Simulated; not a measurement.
# C3H12N2Si: results and run times by method

C3H12N2Si (SMILES CN[SiH2]N(C)C) has 18 atoms, and is taken here as neutral and with spin multiplicity 1. A run at the r²SCAN-D4/def2-SVP level (148 basis functions) needed 1.9 s, on 4 threads of an Arm Neoverse V1. Every run below took under ten seconds.

Neighbour distances include: Si–N 1.72 Å, C–N 1.44 Å, Si–H 1.47 Å, N–H 1.01 Å. Single points, computed with an electronic-structure code. Each run used 4 threads of an Arm Neoverse V1.

| Method | Basis | Energy (hartree) | Wall time | Notes |
| --- | --- | --- | --- | --- |
| r²SCAN-D4 | def2-SVP (148 functions) | −520.12838 | 1.9 s | no search from other starts |
| HF | STO-3G (46 functions) | −512.31761 | 0.18 s |  |

No cost ratio is given, since the runs differ in settings.

The r²SCAN-D4/def2-SVP run was launched with `dft run input.yaml --threads 4 --pin off --max-ram 7830MiB --events-out events.jsonl --progress --plain --runs-dir runs`.

Times are wall-clock times, each measured once on a shared host, where other jobs can slow it. The program was a development build of December 2026, and later builds may differ in speed. Unless noted, its times include a search for a lower state from other starts. Results belong to these settings; their convergence is not shown here.
